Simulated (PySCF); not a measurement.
# How long does PBE0 take for C4H10OSe?

C4H10OSe (SMILES COC(C)C[SeH]) has 16 atoms, and is taken here as neutral and with spin multiplicity 1. An NMR calculation at the PBE0/pcSseg-1 level (176 basis functions) finished in 21 s in PySCF, on 1 thread of an Arm Neoverse V2. Every run below took under a minute.

Neighbour distances include: C–Se 1.96 Å, C–O 1.40 to 1.42 Å, C–C 1.52 to 1.53 Å, Se–H 1.44 Å. NMR calculations, run with PySCF 2.14.0 (with in-house routines). Settings: density fitting. Hardware for each run: 1 thread of an Arm Neoverse V2.
- BHandHLYP (6-31G*, 122 functions): 10 s; mean C shielding 150.8 ppm, mean H shielding 30.14 ppm, HOMO–LUMO gap 8.97 eV
- PBE0 (pcSseg-1, 176 functions; also field gradients): 21 s; mean C shielding 137.9 ppm, mean H shielding 29.23 ppm, HOMO–LUMO gap 6.90 eV

No cost ratio is given, since the runs differ in settings.

Each time is the wall time of a single run on a shared host, where other jobs can slow it. Results belong to these settings; their convergence is not shown here.
